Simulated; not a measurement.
# Timings for C5H6F2: BLYP, CCSD(T) and more

C5H6F2 (SMILES FC1=CC(F)CC1) has 13 atoms, and is taken here as neutral and with spin multiplicity 1. A run at the CCSD(T)/def2-TZVPP level (301 basis functions) finished in 33 min, on 4 threads of an Arm Neoverse N1.

Neighbour distances: C–F 1.33 to 1.40 Å, C–C 1.33 to 1.53 Å, C–H 1.08 to 1.09 Å. Single points, run with an electronic-structure code. Each one ran with 4 threads of an Arm Neoverse N1.

| Method | Basis | Energy (hartree) | Correlation energy (hartree) | HOMO–LUMO gap (eV) | Dipole (D) | Wall time | Notes |
| --- | --- | --- | --- | --- | --- | --- | --- |
| BLYP-D4 | def2-TZVPP (301 functions) | −393.87997 | – | 5.41 | – | 5.5 s |  |
| revPBE-D4 | def2-TZVPP (301 functions) | −393.87704 | – | 5.46 | – | 4.7 s |  |
| B97M-V | def2-TZVPP (301 functions) | −393.90462 | – | 6.00 | – | 22 s |  |
| r²SCAN-D4 | def2-TZVPP (301 functions) | −393.77217 | – | 5.89 | 1.92 | 12 s | also forces |
| BHLYP-D4 | def2-TZVPP (301 functions) | −393.78403 | – | 9.89 | – | 8.0 s |  |
| HSE06-D4 | def2-TZVPP (301 functions) | −393.53439 | – | 6.90 | – | 7.5 s |  |
| PBE0-D4 | def2-TZVPP (301 functions) | −393.55430 | – | 7.68 | – | 7.0 s |  |
| B2PLYP | def2-TZVPP (301 functions) | −393.68373 | – | – | – | 15 s | 7 frozen orbitals |
| MP2 | def2-QZVPP (579 functions) | −393.26950 | −1.40501 | – | – | 68 s | 7 frozen orbitals |
| RPA@PBE | def2-TZVPP (301 functions) | −393.82313 | −2.05121 | – | – | 15 s | 7 frozen orbitals |
| CCSD(T) | def2-TZVPP (301 functions) | −393.24014 | −1.39261 | – | – | 33 min | 7 frozen orbitals |

On like hardware and at like settings, B2PLYP/def2-TZVPP took about 2.6 times as long as BLYP-D4/def2-TZVPP, RPA@PBE/def2-TZVPP about 2.6 times and CCSD(T)/def2-TZVPP about 360 times. No ratio to BLYP-D4/def2-TZVPP is drawn for r²SCAN-D4/def2-TZVPP or MP2/def2-QZVPP, since the runs differ in settings.

The CCSD(T)/def2-TZVPP run was launched with `dft run in.yaml --threads 4 --pin off --events-out ev --progress --plain --max-ram 11315MiB`.

Each time is the wall time of a single run on a host shared with other jobs, which makes it rough. The times of the program are those of a development build of December 2026. Unless noted, its times include a search for a lower state from other starts. The results hold for the settings shown, and need not be converged.
